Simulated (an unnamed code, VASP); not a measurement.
# The cost of calculations on HfTiTe4

The system is a crystal of composition HfTiTe4. A relaxation of cell and atoms at the r²SCAN+rVV10 level (6 atoms, 4×4×6 k mesh) finished in 2.1 min in the unnamed code, on 2 threads of an AMD EPYC 7R13 (Zen 3).

Starting cell: 6 atoms, space group Cmmm, edges of 6.773, 6.773 and 3.819 Å, angles of 90°, 90° and 89.4°, 29.20 Å³ per atom. Relaxation of cell and atoms, computed with the unnamed code. Further output: fields on a grid. Settings: plane waves to 500 eV with PAW; a 4×4×6 k mesh; no spin polarisation. r²SCAN+rVV10 took 2.1 min on 2 threads of an AMD EPYC 7R13 (Zen 3). Result: relaxed volume 30.14 Å³/atom, no gap.

The cell is the same as at the start above. Single point with forces and stress, run with VASP 6.6.1. Settings: plane waves to 500 eV with PAW (Hf_pv, Te, Ti_sv); a 4×4×6 k mesh; no spin polarisation; PBEsol with 1 MPI rank on an Intel Xeon (Emerald Rapids). Result: no gap, pressure 0.0 GPa, largest force 0.020 eV/Å.

The r²SCAN+rVV10 run was launched with `dft run input.yaml --threads 2 --pin off --max-ram 18432MiB --backend cpu --events-out ev --progress --plain --runs-dir out`.

Times are wall-clock times, each measured once on a host shared with other jobs, which makes it rough. The unnamed code was a development build of December 2026, and later builds may differ in speed. Results belong to these settings; their convergence is not shown here.
